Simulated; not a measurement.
# What revPBE and MP2 cost for C2H6BClSi

C2H6BClSi (SMILES CB1[SiH2]C1Cl) has 11 atoms, and is taken here as neutral and with spin multiplicity 3, which need not be its ground state. A run at the MP2/x2c-TZVPPall level (261 basis functions) took 38 s, on 4 threads of an Arm Neoverse V1.

Neighbour distances include: C–Cl 1.76 Å, Si–C 2.01 Å, B–Si 1.94 Å, B–C 1.49 to 1.55 Å. Single points, run with an electronic-structure code. Settings: unrestricted. Each one ran with 4 threads of an Arm Neoverse V1.

| Method | Basis | Energy (hartree) | Correlation energy (hartree) | Wall time | Notes |
| --- | --- | --- | --- | --- | --- |
| revPBE-D3(BJ)-ATM | cc-pVTZ (242 functions) | −854.11912 | – | 8.5 s |  |
| MP2 | x2c-TZVPPall (261 functions) | −855.01369 | −0.73998 | 38 s | 13 frozen orbitals |

No ratio is drawn from the two times, since the runs differ in settings.

The MP2/x2c-TZVPPall run was launched with `dft run in.yaml --threads 4 --pin off --events-out ev --progress --plain --max-ram 10444MiB`.

Each time is the wall time of a single run on a shared host, where other jobs can slow it. The times of the program are those of a development build of December 2026. Unless noted, its times include a search for a lower state from other starts. The results hold for the settings shown, and need not be converged.
